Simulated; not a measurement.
# Li32ICl31: results and run times by method

The system is a supercell of composition Li32ICl31 with a charge of −1 per cell. A run at the HSE06 level (64 atoms, 1×1×1 shifted k mesh) finished in 20 s, on one NVIDIA GB200 GPU and 8 threads of an Arm Neoverse V2. Every run below took under a minute.

Cell: 64 atoms, edges of 10.133 Å, angles of 90°, 16.26 Å³ per atom. Single point with forces, populations and analysis of states, computed with an electronic-structure code. Settings: plane waves to 420 eV with PAW; a 1×1×1 shifted k mesh; spin-polarised; symmetry off. HSE06 took 20 s on one NVIDIA GB200 GPU and 8 threads of an Arm Neoverse V2. Result: largest force 0.024 eV/Å.

At one k point in this cell, the results of HSE06 may be off.

Starting cell: 64 atoms, edges of 10.133 Å, angles of 90°, 16.26 Å³ per atom. Its atoms' positions may differ from those above. Relaxation of the atoms, computed with an electronic-structure code. Further output: populations. Settings: plane waves to 420 eV with PAW; a 1×1×1 shifted k mesh; spin-polarised; symmetry off. PBEsol took 3.3 s on one NVIDIA GB200 GPU and 8 threads of an Arm Neoverse V2. Result: gap 0.11 eV, net moment 0.99 μB.

The HSE06 run was launched with `dft run in.yaml --threads 8 --pin off --max-ram 118750MiB --runs-dir r --events-out ev --progress --plain --backend cuda --devices 0, --max-vram 170GiB`.

Times are wall-clock times, each measured once on a host shared with other jobs, which makes it rough. Other jobs may have used the GPU too. The times of the program are those of a development build of December 2026. With spin, its times can include a search for a lower state. Gaps lie between the cell's highest filled and lowest empty level on the k mesh. Results belong to these settings; their convergence is not shown here.
